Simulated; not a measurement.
# How long does CCSDT(Q) take for BSiN?

BSiN has 3 atoms, and is taken here as neutral and with spin multiplicity 3, which need not be its ground state. A run at the CCSDT(Q)/cc-pVDZ level (46 basis functions) took 53 s, on 1 thread of an Arm Neoverse V2. Every run below took under a minute.

Neighbour distances: Si–N 1.61 Å, B–Si 1.86 Å. Single points, computed with an electronic-structure code.

| Method | Basis | Energy (hartree) | Correlation energy (hartree) | Wall time | Hardware | Notes |
| --- | --- | --- | --- | --- | --- | --- |
| PBE | cc-pVDZ (46 functions) | −368.58336 | – | 5.5 s | 1 thread, Arm Neoverse V2 | unrestricted |
| r²SCAN | cc-pVDZ (46 functions) | −368.75833 | – | 10 s | 1 thread, Arm Neoverse V2 | unrestricted |
| HF | cc-pVDZ (46 functions) | −367.83051 | – | 2.4 s | 1 thread, Arm Neoverse V2 | unrestricted |
| B3LYP | cc-pVDZ (46 functions) | −368.83626 | – | 3.6 s | 1 thread, Arm Neoverse V2 | unrestricted |
| HSE06 | cc-pVDZ (46 functions) | −368.58680 | – | 6.5 s | 1 thread, Arm Neoverse V2 | unrestricted |
| ωB97M-V | cc-pVDZ (46 functions) | −368.76320 | – | 14 s | 1 thread, Arm Neoverse V2 | unrestricted |
| B2PLYP | cc-pVDZ (46 functions) | −368.61014 | – | 8.0 s | 1 thread, Arm Neoverse V2 | 7 frozen orbitals; unrestricted |
| MP2 | cc-pVDZ (46 functions) | −368.07877 | −0.24826 | 2.8 s | 1 thread, Arm Neoverse V2 | 7 frozen orbitals; unrestricted |
| RPA@PBE | cc-pVDZ (46 functions) | −368.28251 | −0.53505 | 7.0 s | 1 thread, Arm Neoverse V2 | 7 frozen orbitals; unrestricted |
| SC-NEVPT2(12,8) | cc-pVDZ (46 functions) | −368.06665 | – | 3.1 s | 1 thread, Arm Neoverse V2 | frozen core; restricted open-shell; also forces |
| CCSD(T) | def2-TZVPP (104 functions) | −368.23204 | −0.36614 | 25 s | 1 × NVIDIA H100 + 2 threads, AMD EPYC 7R13 (Zen 3) | 7 frozen orbitals; unrestricted |
| CCSDT | 6-31G (31 functions) | −367.96380 | −0.25733 | 9.0 s | 1 thread, Arm Neoverse V2 | 7 frozen orbitals; restricted open-shell |
| CCSDT(Q) | cc-pVDZ (46 functions) | −368.15192 | −0.36654 | 53 s | 1 thread, Arm Neoverse V2 | 7 frozen orbitals; restricted open-shell |

No ratio to PBE/cc-pVDZ is drawn for the higher levels, because of different hardware or settings or searches for a lower state. ⟨S²⟩ of the unrestricted determinant reaches 2.89, against 2.00 for a pure spin state. The T1 diagnostic reaches 0.082, so coupled cluster is less dependable here than usual.

The CCSDT(Q)/cc-pVDZ run was launched with `dft run in.yaml --threads 1 --pin off --events-out ev --progress --plain --max-ram 2393MiB`.

Times are wall-clock times, each measured once on a shared host, where other jobs can slow it. Other jobs may have used the GPU too. The program was a development build of December 2026, and later builds may differ in speed. Unless noted, its times include a search for a lower state from other starts. Results belong to these settings; their convergence is not shown here.
